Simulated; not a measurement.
# The cost of calculations on Ga2SiH5F

Ga2SiH5F has 9 atoms, and is taken here as neutral and with spin multiplicity 1. A run at the CCSD(T)/def2-SVP level (121 basis functions) took 12 s, on 2 threads of an Intel Xeon 6975P-C (Granite Rapids). Every run below took under a minute.

Neighbour distances: Ga–Si 2.44 to 2.48 Å, Ga–F 1.93 to 2.12 Å, Ga–H 1.58 to 1.59 Å, Si–H 1.51 Å. Single points, run with an electronic-structure code. Hardware for each run: 2 threads of an Intel Xeon 6975P-C (Granite Rapids).
- MP2 (def2-TZVPP, 239 functions; 24 frozen orbitals): 5.7 s; energy −4238.70537 hartree, correlation energy −0.83813 hartree
- CCSD(T) (def2-SVP, 121 functions; 24 frozen orbitals): 12 s; energy −4237.90378 hartree, correlation energy −0.75867 hartree

No cost ratio is given, since the runs differ in settings.

Another geometry was used too. Neighbour distances: Ga–Si 2.48 to 2.55 Å, Ga–F 1.95 to 2.17 Å, Ga–H 1.57 to 1.70 Å, Si–H 1.49 Å. Single point, run with an electronic-structure code. Settings: def2-SVP (121 functions); no search from other starts. r²SCAN-D4 took 1.3 s on 2 threads of an Intel Xeon 6975P-C (Granite Rapids). Result: energy −4241.31904 hartree, HOMO–LUMO gap 3.85 eV.

The CCSD(T)/def2-SVP run was launched with `dft run input.yaml --threads 2 --pin off --max-ram 4350MiB --events-out events.jsonl --progress --plain --runs-dir runs`.

Times are wall-clock times, each measured once on a shared host, where other jobs can slow it. The program was a development build of December 2026, and later builds may differ in speed. Unless noted, its times include a search for a lower state from other starts. Results belong to these settings; their convergence is not shown here.
